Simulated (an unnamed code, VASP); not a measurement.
# Al4SbN3: results and run times by method

The system is a crystal of composition Al4SbN3. A run at the r²SCAN level (8 atoms, 8×4×4 k mesh) took 10 s in the unnamed code, on 4 threads of an Arm Neoverse V1.

Cell: 8 atoms, space group Amm2, edges of 3.195, 6.092 and 6.092 Å, angles of 70.5°, 90° and 90°, 13.97 Å³ per atom. Single points with forces, stress and bands on a path, computed with the unnamed code. Settings: an 8×4×4 k mesh; no spin polarisation. Each run used 4 threads of an Arm Neoverse V1.

| Method | Basis | Gap (eV) | Pressure (GPa) | Largest force (eV/Å) | Wall time |
| --- | --- | --- | --- | --- | --- |
| PBE | PAW, 420 eV | none | 3.1 | 0.184 | 7.9 s |
| r²SCAN | PAW, 500 eV | none | 0.0 | 0.005 | 10 s |

No ratio is drawn from the two times, since the runs differ in settings.

Starting cell: 8 atoms, space group Amm2, edges of 3.206, 6.154 and 6.154 Å, angles of 70.5°, 90° and 90°, 14.31 Å³ per atom. Relaxation of cell and atoms, run with VASP 6.6.1. Settings: plane waves to 660 eV with PAW (Al, N, Sb); an 8×4×4 k mesh; no spin polarisation; r²SCAN with 1 MPI rank on an AMD EPYC (Zen 5). Result: relaxed volume 13.96 Å³/atom, no gap.

The r²SCAN (unnamed code) run was launched with `dft run input.yaml --threads 4 --pin off --max-ram 6451MiB --backend cpu --events-out ev --progress --plain --runs-dir out`.

Times are wall-clock times, each measured once on a shared host, where other jobs can slow it. The unnamed code was a development build of December 2026, and later builds may differ in speed. The results hold for the settings shown, and need not be converged.
